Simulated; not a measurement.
# Timings for CH6FNO2Si: PBE, CCSD(T) and more

CH6FNO2Si (SMILES NC(O)(O)[SiH2]F) has 12 atoms, and is taken here as neutral and with spin multiplicity 1. A run at the CCSD(T)/def2-TZVPP level (281 basis functions) took 7.5 min, on 4 threads of an Intel Xeon at 2.5 GHz.

Neighbour distances include: Si–F 1.60 Å, Si–C 1.91 Å, C–O 1.40 to 1.41 Å, C–N 1.44 Å. Single points, run with an electronic-structure code. Hardware for each run: 4 threads of an Intel Xeon at 2.5 GHz.

| Method | Basis | Energy (hartree) | Correlation energy (hartree) | HOMO–LUMO gap (eV) | Dipole (D) | Wall time | Notes |
| --- | --- | --- | --- | --- | --- | --- | --- |
| PBE-D4 | def2-TZVPP (281 functions) | −635.96239 | – | 5.60 | 2.36 | 7.0 s | also forces |
| r²SCAN-D4 | def2-TZVPP (281 functions) | −636.28341 | – | 6.36 | 2.35 | 11 s | also forces |
| B3LYP-D4 | def2-TZVPP (281 functions) | −636.51245 | – | 7.45 | 2.32 | 13 s | also forces |
| PBE0-D4 | def2-TZVPP (281 functions) | −635.99477 | – | 7.93 | – | 8.5 s |  |
| ωB97X-V | def2-TZVPP (281 functions) | −636.31745 | – | 12.38 | – | 18 s |  |
| B2PLYP | def2-TZVPP (281 functions) | −636.12794 | – | – | – | 16 s | 10 frozen orbitals |
| MP2 | def2-QZVPP (535 functions) | −635.48883 | −1.33294 | – | – | 59 s | 10 frozen orbitals |
| CCSD(T) | def2-TZVPP (281 functions) | −635.43763 | −1.30720 | – | – | 7.5 min | 10 frozen orbitals |

With matching settings and hardware, r²SCAN-D4/def2-TZVPP took about 1.5 times as long as PBE-D4/def2-TZVPP, and B3LYP-D4/def2-TZVPP about 1.9 times. No ratio to PBE-D4/def2-TZVPP is drawn for the other higher levels, since the runs differ in settings.

The CCSD(T)/def2-TZVPP run was launched with `dft run in.yaml --threads 4 --pin off --events-out ev --progress --plain --max-ram 10444MiB`.

Each time is the wall time of a single run on a host shared with other jobs, which makes it rough. The times of the program are those of a development build of December 2026. Unless noted, its times include a search for a lower state from other starts. The results hold for the settings shown, and need not be converged.
